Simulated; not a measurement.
# Cd4H14Se4 at 2 levels of theory: results, times and hardware

Cd4H14Se4 has 22 atoms, and is taken here with a charge of −1 and with spin multiplicity 2. A run at the PBE0-D4/def2-TZVP level (436 basis functions) needed 8.0 s, on one NVIDIA H100 GPU and 2 threads of an AMD EPYC 7R13 (Zen 3). Every run below took under ten seconds.

Neighbour distances include: Cd–Cd 3.10 to 3.25 Å, Cd–Se 2.60 to 3.21 Å, Cd–H 1.68 to 2.00 Å, Se–H 1.48 to 1.50 Å. No bond of normal length joins Cd4H12Se4 and H2, which come within 2.40 Å. Single points, computed with an electronic-structure code. Settings: def2-TZVP (436 functions); unrestricted; no search from other starts; density fitting; core potential. Hardware for each run: one NVIDIA H100 GPU and 2 threads of an AMD EPYC 7R13 (Zen 3).
- PBE-D4 (started from an earlier run): 4.5 s; energy −10284.25280 hartree
- PBE0-D4: 8.0 s; energy −10284.51943 hartree

No ratio is drawn from the two times, since the runs differ in settings. The highest filled level lies above zero in at least one run, where the extra charge is then held only by the finite basis.

The PBE0-D4 run was launched with `dft run in.yaml --threads 2 --pin off --events-out ev --progress --plain --max-ram 32768MiB --backend cuda --devices 0, --max-vram 18GiB`.

Each time is the wall time of a single run on a host shared with other jobs, which makes it rough. Other jobs may have used the GPU too. The program was a development build of December 2026, and later builds may differ in speed. Results belong to these settings; their convergence is not shown here.
